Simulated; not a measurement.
# The cost of calculations on Mg3Zr2CuSi3

The system is a crystal of composition Mg3Zr2CuSi3. A run at the r²SCAN level (18 atoms, 6×6×6 k mesh) needed 96 s, on 1 thread of an AMD EPYC 7R43 (Zen 3). Every run below took under ten minutes.

Cell: 18 atoms, space group P6_3/mcm, edges of 7.954, 7.954 and 5.952 Å, angles of 90°, 90° and 120°, 18.12 Å³ per atom. Single points with forces and stress, run with an electronic-structure code. Settings: a 6×6×6 k mesh; no spin polarisation. Each run used 1 thread of an AMD EPYC 7R43 (Zen 3).
- PBE (plane waves to 420 eV with PAW; also bands on a path, DOS, populations and fields on a grid): 5.4 min; no gap, pressure 0.0 GPa, largest force 0.000 eV/Å
- r²SCAN (plane waves to 500 eV with PAW): 96 s; no gap, pressure −0.9 GPa, largest force 0.100 eV/Å

No ratio is drawn from the two times, since the runs differ in settings.

The r²SCAN run was launched with `dft run input.yaml --threads 1 --pin off --max-ram 2560MiB --backend cpu --events-out ev --progress --plain --runs-dir out`.

Times are wall-clock times, each measured once on a host shared with other jobs, which makes it rough. The times of the program are those of a development build of December 2026. Results belong to these settings; their convergence is not shown here.
